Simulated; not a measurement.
The cost of calculations on C4H5ClOSi

C4H5ClOSi (SMILES [SiH3]c1occc1Cl) has 12 atoms, and is taken here as neutral and with spin multiplicity 1. A run at the CCSD(T)/def2-SVP level (131 basis functions) needed 45 s, on 2 threads of an Intel Xeon at 2.5 GHz (Skylake/Cascade Lake). Every run below took under a minute.

Neighbour distances include: C–Cl 1.73 Å, Si–C 1.87 Å, C–O 1.35 to 1.37 Å, C–C 1.37 to 1.43 Å. Single points, run with an electronic-structure code. Each run used 2 threads of an Intel Xeon at 2.5 GHz (Skylake/Cascade Lake).

Method   Basis                       Energy (hartree)  Correlation energy (hartree)  Wall time  Notes
MP2      def2-TZVPP (309 functions)  −978.92151        −1.17481                      32 s       15 frozen orbitals
CCSD(T)  def2-SVP (131 functions)    −978.24824        −1.02350                      45 s       15 frozen orbitals

No cost ratio is given, since the runs differ in settings.

Another geometry was used too. Neighbour distances include: C–Cl 1.71 Å, Si–C 1.88 Å, C–O 1.34 to 1.35 Å, C–C 1.36 to 1.41 Å. Single point, computed with an electronic-structure code. Settings: def2-SVP (131 functions); no search from other starts. r²SCAN-D4 took 5.7 s on 2 threads of an Intel Xeon at 2.5 GHz (Skylake/Cascade Lake). Result: energy −979.72797 hartree, HOMO–LUMO gap 4.81 eV.

The CCSD(T)/def2-SVP run was launched with:
    dft run input.yaml --threads 2 --pin off --max-ram 5220MiB --events-out events.jsonl --progress --plain --runs-dir runs

Times are wall-clock times, each measured once on a host shared with other jobs, which makes it rough. The program was a development build of December 2026, and later builds may differ in speed. Unless noted, its times include a search for a lower state from other starts. The results hold for the settings shown, and need not be converged.
